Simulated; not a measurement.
# CH5O2Si at 2 levels of theory: results, times and hardware

CH5O2Si (SMILES [O-][SiH2]CO) has 9 atoms, and is taken here with a charge of −1 and with spin multiplicity 1. A run at the r²SCAN-D4/def2-SVPD level (130 basis functions) needed 4.5 s, on 2 threads of an AMD EPYC (Zen 3). Every run below took under ten seconds.

Neighbour distances include: Si–O 1.54 Å, Si–C 1.93 Å, C–O 1.43 Å, Si–H 1.50 Å. Single points, computed with an electronic-structure code. Each one ran with 2 threads of an AMD EPYC (Zen 3).
- r²SCAN-D4 (def2-SVPD, 130 functions; no search from other starts): 4.5 s; energy −480.76542 hartree
- HF (STO-3G, 29 functions): 0.49 s; energy −473.37487 hartree

No cost ratio is given, since the runs differ in settings.

The r²SCAN-D4/def2-SVPD run was launched with `dft run input.yaml --threads 2 --pin off --max-ram 4350MiB --events-out events.jsonl --progress --plain --runs-dir runs`.

Each time is the wall time of a single run on a shared host, where other jobs can slow it. The program was a development build of December 2026, and later builds may differ in speed. Unless noted, its times include a search for a lower state from other starts. The results hold for the settings shown, and need not be converged.
